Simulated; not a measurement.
# MoNH at 12 levels of theory: results, times and hardware

MoNH has 3 atoms, and is taken here with a charge of +1 and with spin multiplicity 4, which need not be its ground state. A run at the CCSD(T)/def2-QZVPP level (168 basis functions) took 35 s, on one NVIDIA H100 GPU and 2 threads of an AMD EPYC 7R13 (Zen 3).

Neighbour distances: Mo–N 1.92 Å, N–H 1.02 Å. Single points, run with an electronic-structure code. Settings: core potential.

| Method | Basis | Energy (hartree) | Correlation energy (hartree) | Wall time | Hardware | Notes |
| --- | --- | --- | --- | --- | --- | --- |
| PBE | def2-SVP (50 functions) | −123.09583 | – | 6.0 s | 1 thread, Arm Neoverse V2 | unrestricted |
| B97M-V | def2-SVP (50 functions) | −123.12624 | – | 39 s | 1 thread, Arm Neoverse V2 | unrestricted |
| r²SCAN | def2-SVP (50 functions) | −123.14448 | – | 19 s | 1 thread, Arm Neoverse V2 | unrestricted; also forces |
| HF | def2-SVP (50 functions) | −122.27427 | – | 2.3 s | 1 thread, Arm Neoverse V2 | unrestricted |
| B3LYP | def2-SVP (50 functions) | −123.15039 | – | 12 s | 1 thread, Arm Neoverse V2 | unrestricted |
| CAM-B3LYP | def2-SVP (50 functions) | −123.04875 | – | 14 s | 1 thread, Arm Neoverse V2 | unrestricted |
| PBE0 | def2-SVP (50 functions) | −123.05793 | – | 11 s | 1 thread, Arm Neoverse V2 | unrestricted; also forces |
| B2PLYP | def2-SVP (50 functions) | −122.88513 | – | 30 s | 1 thread, Arm Neoverse V2 | 5 frozen orbitals; unrestricted |
| RPA@PBE | def2-SVP (50 functions) | −122.62786 | −0.45300 | 9.0 s | 1 thread, Arm Neoverse V2 | 5 frozen orbitals; unrestricted |
| CCSD | def2-SVP (50 functions) | −122.64640 | −0.37213 | 24 s | 1 thread, Arm Neoverse V2 | no frozen orbitals; unrestricted |
| CCSD(T) | def2-SVP (50 functions) | −122.51329 | −0.23901 | 19 s | 1 thread, Arm Neoverse V2 | 5 frozen orbitals; unrestricted; also forces |
| CCSD(T) | def2-QZVPP (168 functions) | −122.68373 | −0.31779 | 35 s | 1 × NVIDIA H100 + 2 threads, AMD EPYC 7R13 (Zen 3) | 5 frozen orbitals; unrestricted |
| CCSDT(Q) | def2-SVP (50 functions) | −122.51725 | −0.36353 | 99 s | 1 thread, Arm Neoverse V2 | 5 frozen orbitals; restricted open-shell |

No ratio to PBE/def2-SVP is drawn for the higher levels, because of different hardware or settings or searches for a lower state. ⟨S²⟩ of the unrestricted determinant reaches 5.33, against 3.75 for a pure spin state. The T1 diagnostic reaches 0.090, so coupled cluster is less dependable here than usual.

The CCSD(T)/def2-QZVPP run was launched with `dft run in.yaml --threads 2 --pin off --events-out ev --progress --plain --max-ram 15360MiB --backend cuda --devices 0, --max-vram 18GiB`.

Times are wall-clock times, each measured once on a host shared with other jobs, which makes it rough. Other jobs may have used the GPU too. The times of the program are those of a development build of December 2026. Unless noted, its times include a search for a lower state from other starts. The results hold for the settings shown, and need not be converged.
